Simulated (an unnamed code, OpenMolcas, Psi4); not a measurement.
InClF2: results and run times by method

InClF2 (SMILES [F][In]([F])[Cl]) has 4 atoms, and is taken here as neutral and with spin multiplicity 3, which need not be its ground state. A run at the CCSD(T)/def2-SVP level (72 basis functions) took 55 s in the unnamed code, on 1 thread of an Arm Neoverse V2.

Neighbour distances: In–Cl 2.28 Å, In–F 1.92 Å. Single points, computed with the unnamed code. Settings: def2-SVP (72 functions); unrestricted; core potential. Each run used 1 thread of an Arm Neoverse V2.

Method    Energy (hartree)  Correlation energy (hartree)  Wall time  Notes
BLYP      −849.57458        –                             39 s
PBE       −849.26091        –                             40 s
HF        −847.17279        –                             6.9 s
B3LYP     −849.69436        –                             33 s
BHLYP     −849.44886        –                             23 s
r²SCAN0   −849.50116        –                             43 s
PBE-QIDH  −848.80645        –                             42 s       11 frozen orbitals
MP2       −847.74138        −0.56860                      8.7 s      11 frozen orbitals
RPA@PBE   −848.03385        −0.97967                      50 s       11 frozen orbitals
CCSD(T)   −847.77435        −0.60156                      55 s       11 frozen orbitals

No ratio to PBE is drawn for the higher levels, because of different settings or searches for a lower state. MP2 gives 95 % of the correlation energy of CCSD(T).

The geometry is the same as above. Single points, computed with Psi4 1.11. Settings: def2-SVP (72 functions); unrestricted; core potential. Each one ran with 1 thread of an Intel Xeon at 2.5 GHz (Skylake/Cascade Lake).

Method   Energy (hartree)  Correlation energy (hartree)  Dipole (D)  Notes
PBE      −849.26089        –                             2.07        also forces
r²SCAN   −849.58556        –                             2.20        also forces
HF       −847.17279        –                             7.00
PBE0     −849.27060        –                             3.38
B2PLYP   −849.03786        –                             –           11 frozen orbitals; density fitting for correlation
MP2      −847.74138        −0.56860                      –           11 frozen orbitals
MP3      −847.74907        −0.57628                      –           11 frozen orbitals
CCSD(T)  −847.77435        −0.60156                      –           11 frozen orbitals

MP2 gives 95 % of the correlation energy of CCSD(T).

The geometry is the same as above. Single points, computed with OpenMolcas 26.06. Settings: def2-SVP (72 functions); core potential. Each one ran with 1 thread of an Intel Xeon 6975P-C (Granite Rapids).

Method   Energy (hartree)  Dipole (D)  Notes
PBE      −849.26016        6.92        unrestricted
r²SCAN   −849.58540        2.20        unrestricted
HF       −847.17279        7.00        unrestricted
B3LYP    −849.69436        3.10        unrestricted
CCSD(T)  −847.77431        –           11 frozen orbitals; restricted open-shell

The CCSD(T) (unnamed code) run was launched with:
    dft run in.yaml --threads 1 --pin off --max-ram 3480MiB --events-out events.jsonl --progress --plain --runs-dir runs

Times are wall-clock times, each measured once on a host shared with other jobs, which makes it rough. The unnamed code was a development build of December 2026, and later builds may differ in speed. Unless noted, its times include a search for a lower state from other starts. The results hold for the settings shown, and need not be converged.
